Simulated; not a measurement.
How long does r²SCAN take for C3H4Li?

C3H4Li has 8 atoms, and is taken here as neutral and with spin multiplicity 2. A run at the r²SCAN-D4/def2-SVP level (71 basis functions) took 7.5 s, on 1 thread of an Intel Xeon at 2.5 GHz (Skylake/Cascade Lake). Every run below took under ten seconds.

Neighbour distances: C–C 1.26 to 1.45 Å, Li–C 2.03 to 2.52 Å, C–H 1.07 to 1.14 Å, Li–H 1.86 Å. Single points, computed with an electronic-structure code. Settings: unrestricted. Hardware for each run: 1 thread of an Intel Xeon at 2.5 GHz (Skylake/Cascade Lake).

Method     Basis                    Energy (hartree)  Wall time  Notes
r²SCAN-D4  def2-SVP (71 functions)  −123.96629        7.5 s      no search from other starts
HF         STO-3G (24 functions)    −121.74367        2.1 s

No ratio is drawn from the two times, since the runs differ in settings. ⟨S²⟩ of the unrestricted determinant reaches 1.29, against 0.75 for a pure spin state.

The r²SCAN-D4/def2-SVP run was launched with:
    dft run input.yaml --threads 1 --pin off --max-ram 2610MiB --events-out events.jsonl --progress --plain --runs-dir runs

Each time is the wall time of a single run on a shared host, where other jobs can slow it. The times of the program are those of a development build of December 2026. Unless noted, its times include a search for a lower state from other starts. Results belong to these settings; their convergence is not shown here.
